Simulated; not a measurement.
# Timings for CaSi15C16H: PBE, HSE06 and more

The system is a supercell of composition CaSi15C16H with a charge of +1 per cell. A run at the HSE06 level (33 atoms, 1×1×1 shifted k mesh) needed 8.4 s, on 8 threads of an Intel Xeon Platinum 8488C (Sapphire Rapids), building on an earlier run. Every run below took under ten seconds.

Cell: 33 atoms, edges of 6.188, 6.188 and 10.129 Å, angles of 90°, 90° and 120°, 10.18 Å³ per atom. Single points with forces, run with an electronic-structure code. Settings: a 1×1×1 shifted k mesh; no spin polarisation. Each one ran with 8 threads of an Intel Xeon Platinum 8488C (Sapphire Rapids).
- PBE (plane waves to 550 eV with PAW (an earlier set)): 1.5 s; gap 2.78 eV, largest force 0.013 eV/Å
- r²SCAN (plane waves to 500 eV with PAW (an earlier set)): 2.1 s; gap 3.15 eV, largest force 0.401 eV/Å
- HSE06 (plane waves to 420 eV with PAW (an earlier set); started from an earlier run; also populations and analysis of states): 8.4 s; largest force 0.353 eV/Å

No ratio to PBE is drawn for r²SCAN or HSE06, since the runs differ in settings. At one k point in this cell, the results of HSE06 may be off.

The HSE06 run was launched with `dft run input.yaml --threads 8 --pin off --max-ram 18841MiB --backend cpu --events-out ev --progress --plain --runs-dir out`.

Each time is the wall time of a single run on a shared host, where other jobs can slow it. The times of the program are those of a development build of December 2026. Gaps lie between the cell's highest filled and lowest empty level on the k mesh. The 1×1×1 mesh is coarse, and a denser one would cost more. The results hold for the settings shown, and need not be converged.
